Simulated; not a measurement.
# The cost of calculations on C5H7NOSe

C5H7NOSe (SMILES CCc1cn[se]c1O) has 15 atoms, and is taken here as neutral and with spin multiplicity 1. A run at the r²SCAN-D4/def2-SVP level (165 basis functions) needed 2.3 s, on 4 threads of an Arm Neoverse V2.

Neighbour distances include: N–Se 1.79 Å, C–Se 1.86 Å, C–O 1.35 Å, C–N 1.30 Å. Single points, computed with an electronic-structure code. Hardware for each run: 4 threads of an Arm Neoverse V2.

| Method | Basis | Energy (hartree) | Wall time | Notes |
| --- | --- | --- | --- | --- |
| r²SCAN-D4 | def2-SVP (165 functions) | −2725.52919 | 2.3 s | no search from other starts |
| HF | STO-3G (60 functions) | −2692.20816 | 0.28 s |  |

No ratio is drawn from the two times, since the runs differ in settings.

The r²SCAN-D4/def2-SVP run was launched with `dft run input.yaml --threads 4 --pin off --max-ram 7830MiB --events-out events.jsonl --progress --plain --runs-dir runs`.

Each time is the wall time of a single run on a host shared with other jobs, which makes it rough. The program was a development build of December 2026, and later builds may differ in speed. Unless noted, its times include a search for a lower state from other starts. The results hold for the settings shown, and need not be converged.
